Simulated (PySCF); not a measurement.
# What B97-2 and PBE0 cost for C2H13NOSi3

C2H13NOSi3 (SMILES CC[SiH2]O[SiH2][SiH2]N) has 20 atoms, and is taken here as neutral and with spin multiplicity 1. An NMR calculation at the PBE0/pcSseg-1 level (205 basis functions) needed 73 s in PySCF, on 1 thread of an Arm Neoverse N1.

Neighbour distances include: Si–Si 2.36 Å, Si–O 1.66 to 1.67 Å, Si–N 1.75 Å, Si–C 1.87 Å. NMR calculations, computed with PySCF 2.14.0 (with in-house routines). Settings: pcSseg-1 (205 functions); density fitting. Each run used 1 thread of an Arm Neoverse N1.
- B97-2: 69 s; mean C shielding 176.1 ppm, mean H shielding 28.72 ppm, HOMO–LUMO gap 6.48 eV
- PBE0 (also field gradients): 73 s; mean C shielding 177.5 ppm, mean H shielding 28.56 ppm, HOMO–LUMO gap 6.68 eV

No cost ratio is given, since the runs differ in settings.

Times are wall-clock times, each measured once on a host shared with other jobs, which makes it rough. The results hold for the settings shown, and need not be converged.
